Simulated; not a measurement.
Ta3N2: results and run times by method

The system is a crystal of composition Ta3N2. A run at the r²SCAN level (10 atoms, 6×6×6 k mesh) finished in 34 s, on 1 thread of an Arm Neoverse V1.

Cell: 10 atoms, space group R-3c, edges of 6.023 Å, angles of 51.7°, 12.44 Å³ per atom. Single points with forces and stress, computed with an electronic-structure code. Settings: a 6×6×6 k mesh; no spin polarisation. Each one ran with 1 thread of an Arm Neoverse V1.

Method  Basis        Gap (eV)  Pressure (GPa)  Largest force (eV/Å)  Wall time  Notes
PBE     PAW, 420 eV  none      0.0             0.001                 3.9 min    also bands on a path, DOS, Bader charges, populations and fields on a grid
r²SCAN  PAW, 500 eV  none      −4.3            0.066                 34 s

No cost ratio is given, since the runs differ in settings.

The r²SCAN run was launched with:
    dft run input.yaml --threads 1 --pin off --max-ram 2560MiB --backend cpu --events-out ev --progress --plain --runs-dir out

Times are wall-clock times, each measured once on a host shared with other jobs, which makes it rough. The program was a development build of December 2026, and later builds may differ in speed. Results belong to these settings; their convergence is not shown here.
